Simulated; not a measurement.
# What r²SCAN and CCSD(T) cost for C4H9ClSi

C4H9ClSi (SMILES CC=C[SiH](C)Cl) has 15 atoms, and is taken here as neutral and with spin multiplicity 1. A run at the CCSD(T)/def2-SVP level (137 basis functions) finished in 15 s, on 4 threads of an Arm Neoverse V2. Every run below took under a minute.

Neighbour distances include: Si–Cl 2.09 Å, Si–C 1.85 to 1.87 Å, C–C 1.35 to 1.49 Å, Si–H 1.49 Å. Single points, run with an electronic-structure code. Hardware for each run: 4 threads of an Arm Neoverse V2.
- MP2 (def2-TZVPP, 334 functions; 14 frozen orbitals): 6.6 s; energy −906.27218 hartree, correlation energy −0.98613 hartree
- CCSD(T) (def2-SVP, 137 functions; 14 frozen orbitals): 15 s; energy −905.73552 hartree, correlation energy −0.88380 hartree

No ratio is drawn from the two times, since the runs differ in settings.

Another geometry was used too. Neighbour distances include: Si–Cl 2.04 Å, Si–C 1.88 to 1.90 Å, C–C 1.33 to 1.49 Å, Si–H 1.47 Å. Single point, run with an electronic-structure code. Settings: def2-SVP (137 functions); no search from other starts. r²SCAN-D4 took 1.6 s on 4 threads of an Arm Neoverse V2. Result: energy −907.07623 hartree.

The CCSD(T)/def2-SVP run was launched with `dft run input.yaml --threads 4 --pin off --max-ram 7830MiB --events-out events.jsonl --progress --plain --runs-dir runs`.

Times are wall-clock times, each measured once on a shared host, where other jobs can slow it. The program was a development build of December 2026, and later builds may differ in speed. Unless noted, its times include a search for a lower state from other starts. Results belong to these settings; their convergence is not shown here.
